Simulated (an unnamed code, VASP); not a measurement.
# Rb3In at 4 levels of theory: results, times and hardware

The system is a crystal of composition Rb3In.

Cell: 4 atoms, space group Fm-3m, edges of 6.865 Å, angles of 60°, 57.20 Å³ per atom. Single points, computed with VASP 6.6.1. Settings: no spin polarisation.

| Method | Basis | k mesh | Gap (eV) | Pressure (GPa) | Wall time | Hardware |
| --- | --- | --- | --- | --- | --- | --- |
| PBE | PAW (In_d, Rb_sv), 520 eV | 5×5×5 | none | 0.1 | 1.8 min | 1 MPI rank, Intel Xeon Platinum 8375C (Ice Lake) |
| RPBE | PAW (In_d, Rb_sv), 500 eV | 4×4×4 | none | 0.7 | 83 s | 1 MPI rank, AMD EPYC 7R13 (Zen 3) |
| r²SCAN | PAW (In_d, Rb_sv), 520 eV | 4×4×4 | none | −0.3 | 6.8 min | 1 MPI rank, AMD EPYC 7R13 (Zen 3) |

No ratio to PBE is drawn for r²SCAN, since the runs differ in hardware and settings. The time of r²SCAN includes a first step with PBE, which took 48 s.

Another cell: 4 atoms, space group Fm-3m, edges of 6.373 Å, angles of 60°, 45.76 Å³ per atom. Single point with forces, stress, Bader charges and populations, computed with the unnamed code. Settings: plane waves to 420 eV with PAW; a 3×3×3 k mesh; no spin polarisation. B3LYP-D3(BJ) result: no gap, pressure 0.3 GPa.

The B3LYP-D3(BJ) run was launched with `dft run input.yaml --threads 2 --pin off --max-ram 5632MiB --backend cpu --events-out ev --progress --plain --runs-dir out`.

Times are wall-clock times, each measured once on a shared host, where other jobs can slow it. The results hold for the settings shown, and need not be converged.
